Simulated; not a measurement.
# Mo32S64O: results and run times by method

The system is a supercell of composition Mo32S64O with a charge of −1 per cell. A run at the HSE06 level (97 atoms, 1×1×1 shifted k mesh) finished in 2.4 min, on one NVIDIA H100 GPU and 4 threads of an AMD EPYC 7R13 (Zen 3), building on an earlier run. Every run below took under five minutes.

Cell: 97 atoms, edges of 12.489, 12.489 and 12.083 Å, angles of 90°, 90° and 120°, 16.83 Å³ per atom. Single points with forces, run with an electronic-structure code. Settings: spin-polarised; total moment held. Each run used one NVIDIA H100 GPU and 4 threads of an AMD EPYC 7R13 (Zen 3).

| Method | Basis | k mesh | Gap (eV) | Largest force (eV/Å) | Net moment (μB) | Wall time | Notes |
| --- | --- | --- | --- | --- | --- | --- | --- |
| PBE | PAW (an earlier set), 420 eV | 2×2×2 shifted | none | 0.071 | 1.00 | 50 s | started from an earlier run; also populations, field gradients and analysis of states |
| r²SCAN | PAW (an earlier set), 500 eV | 1×1×1 shifted | 0.04 | 0.792 | 1.00 | 13 s |  |
| HSE06 | PAW (an earlier set), 420 eV | 1×1×1 shifted | 0.20 | 1.220 | 1.00 | 2.4 min | started from an earlier run; also populations, field gradients and analysis of states |

No ratio to PBE is drawn for r²SCAN or HSE06, since the runs differ in settings. At one k point in this cell, the results of HSE06 may be off.

Each time is the wall time of a single run on a shared host, where other jobs can slow it. Other jobs may have used the GPU too. The program was a development build of December 2026, and later builds may differ in speed. With spin, its times can include a search for a lower state. Gaps lie between the cell's highest filled and lowest empty level on the k mesh. The results hold for the settings shown, and need not be converged.
